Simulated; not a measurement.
The cost of calculations on BGeNH6O

BGeNH6O (SMILES NB[O][GeH3]) has 10 atoms, and is taken here as neutral and with spin multiplicity 3, which need not be its ground state. A run at the PBE0/def2-TZVPD level (222 basis functions) took 1.9 min, on 2 threads of an Intel Xeon at 2.5 GHz (Skylake/Cascade Lake). Every run below took under five minutes.

Neighbour distances include: Ge–O 1.79 Å, B–O 1.37 Å, B–N 1.41 Å, Ge–H 1.54 to 1.55 Å. Single point, computed with an electronic-structure code. Settings: def2-TZVPD (222 functions); unrestricted. PBE0 took 1.9 min on 2 threads of an Intel Xeon at 2.5 GHz (Skylake/Cascade Lake). Result: energy −2234.92318 hartree.

Another geometry was used too. Neighbour distances include: Ge–O 1.72 Å, B–O 1.35 Å, B–N 1.39 Å, Ge–H 1.49 to 1.51 Å. Single point, computed with an electronic-structure code. Settings: def2-SVP (104 functions); unrestricted; no search from other starts. r²SCAN-D4 took 9.3 s on 2 threads of an Intel Xeon at 2.5 GHz (Skylake/Cascade Lake). Result: energy −2234.80718 hartree.

The PBE0/def2-TZVPD run was launched with:
    dft run input.yaml --threads 2 --pin off --max-ram 4350MiB --events-out events.jsonl --progress --plain --runs-dir runs

Each time is the wall time of a single run on a shared host, where other jobs can slow it. The program was a development build of December 2026, and later builds may differ in speed. Unless noted, its times include a search for a lower state from other starts. Results belong to these settings; their convergence is not shown here.
